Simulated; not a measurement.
# The cost of calculations on Cs7InPb8Br24

The system is a supercell of composition Cs7InPb8Br24. A run at the HSE06 level (40 atoms, 1×1×1 shifted k mesh) needed 14 s, on one NVIDIA GB200 GPU and 8 threads of an Arm Neoverse V2.

Cell: 40 atoms, edges of 11.763 Å, angles of 90°, 40.69 Å³ per atom. Single point with forces, populations and analysis of states, computed with an electronic-structure code. Settings: plane waves to 420 eV with PAW; a 1×1×1 shifted k mesh; no spin polarisation; symmetry off. HSE06 took 14 s on one NVIDIA GB200 GPU and 8 threads of an Arm Neoverse V2. Result: gap 3.87 eV, largest force 0.188 eV/Å.

Starting cell: 40 atoms, edges of 11.763 Å, angles of 90°, 40.69 Å³ per atom. Its atoms' positions may differ from those above. Relaxation of the atoms, computed with an electronic-structure code. Further output: populations. Settings: plane waves to 420 eV with PAW; a 1×1×1 shifted k mesh; no spin polarisation; symmetry off. PBEsol took 15 s on one NVIDIA GB200 GPU and 8 threads of an Arm Neoverse V2. Result: gap 3.01 eV.

The HSE06 run was launched with `dft run in.yaml --threads 8 --pin off --max-ram 118750MiB --runs-dir r --events-out ev --progress --plain --backend cuda --devices 0, --max-vram 170GiB`.

Each time is the wall time of a single run on a host shared with other jobs, which makes it rough. Other jobs may have used the GPU too. The times of the program are those of a development build of December 2026. Gaps lie between the cell's highest filled and lowest empty level on the k mesh. The results hold for the settings shown, and need not be converged.
